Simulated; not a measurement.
InN2 at 12 levels of theory: results, times and hardware

InN2 has 3 atoms, and is taken here with a charge of +1 and with spin multiplicity 1. A run at the CCSDT(Q)/def2-SVP level (54 basis functions) needed 86 s, on 1 thread of an Arm Neoverse V2.

Neighbour distances: In–N 1.94 to 2.08 Å. Single points, run with an electronic-structure code. Settings: def2-SVP (54 functions); unrestricted; core potential. Each run used 1 thread of an Arm Neoverse V2.

Method    Energy (hartree)  Correlation energy (hartree)  Wall time  Notes
PBE       −298.85903        –                             7.0 s
B97M-V    −298.95931        –                             14 s
r²SCAN    −298.99640        –                             17 s
HF        −297.58230        –                             3.2 s
B3LYP     −299.04440        –                             9.0 s
PBE0      −298.85671        –                             6.0 s
ωB97M-V   −298.89207        –                             27 s
B2PLYP    −298.59508        –                             10 s       11 frozen orbitals
RPA@PBE   −297.96775        −0.44257                      8.0 s      11 frozen orbitals
CCSD(T)   −297.84356        −0.26125                      15 s       11 frozen orbitals
BCCD(T)   −297.84370        −0.26139                      15 s       11 frozen orbitals
CCSDT(Q)  −297.84722        −0.26491                      86 s       11 frozen orbitals

No ratio to PBE is drawn for the higher levels, because of searches for a lower state. ⟨S²⟩ of the unrestricted determinant reaches 2.42, against 0.00 for a pure spin state. CCSDT(Q) lies 3.66 millihartree below CCSD(T). The T1 diagnostic reaches 0.056, so coupled cluster is less dependable here than usual.

The CCSDT(Q) run was launched with:
    dft run in.yaml --threads 1 --pin off --events-out ev --progress --plain --max-ram 2393MiB

Times are wall-clock times, each measured once on a shared host, where other jobs can slow it. The times of the program are those of a development build of December 2026. Unless noted, its times include a search for a lower state from other starts. Results belong to these settings; their convergence is not shown here.
